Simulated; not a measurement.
# C5H6F2O: results and run times by method

C5H6F2O (SMILES FC=C(CF)C1CO1) has 14 atoms, and is taken here as neutral and with spin multiplicity 1. A run at the r²SCAN-D4/def2-SVP level (142 basis functions) finished in 1.8 s, on 4 threads of an Arm Neoverse V1. Every run below took under ten seconds.

Neighbour distances: C–F 1.34 to 1.37 Å, C–O 1.40 Å, C–C 1.33 to 1.50 Å, C–H 1.08 to 1.10 Å. Single points, run with an electronic-structure code. Hardware for each run: 4 threads of an Arm Neoverse V1.

| Method | Basis | Energy (hartree) | Wall time | Notes |
| --- | --- | --- | --- | --- |
| r²SCAN-D4 | def2-SVP (142 functions) | −468.37669 | 1.8 s | no search from other starts |
| HF | STO-3G (46 functions) | −460.35159 | 0.18 s |  |

No cost ratio is given, since the runs differ in settings.

The r²SCAN-D4/def2-SVP run was launched with `dft run input.yaml --threads 4 --pin off --max-ram 7830MiB --events-out events.jsonl --progress --plain --runs-dir runs`.

Each time is the wall time of a single run on a shared host, where other jobs can slow it. The program was a development build of December 2026, and later builds may differ in speed. Unless noted, its times include a search for a lower state from other starts. The results hold for the settings shown, and need not be converged.
